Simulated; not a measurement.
# What HF and r²SCAN cost for C3H5F3OSi

C3H5F3OSi (SMILES C=C(CF)O[SiH](F)F) has 13 atoms, and is taken here as neutral and with spin multiplicity 1. A run at the r²SCAN-D4/def2-SVP level (141 basis functions) finished in 2.2 s, on 4 threads of an Arm Neoverse V1.

Neighbour distances include: Si–F 1.59 to 1.60 Å, Si–O 1.61 Å, C–F 1.38 Å, C–O 1.35 Å. Single points, computed with an electronic-structure code. Hardware for each run: 4 threads of an Arm Neoverse V1.

| Method | Basis | Energy (hartree) | Wall time | Notes |
| --- | --- | --- | --- | --- |
| r²SCAN-D4 | def2-SVP (141 functions) | −780.97740 | 2.2 s | no search from other starts |
| HF | STO-3G (49 functions) | −768.70840 | 0.20 s |  |

No ratio is drawn from the two times, since the runs differ in settings.

The r²SCAN-D4/def2-SVP run was launched with `dft run input.yaml --threads 4 --pin off --max-ram 7830MiB --events-out events.jsonl --progress --plain --runs-dir runs`.

Each time is the wall time of a single run on a shared host, where other jobs can slow it. The times of the program are those of a development build of December 2026. Unless noted, its times include a search for a lower state from other starts. The results hold for the settings shown, and need not be converged.
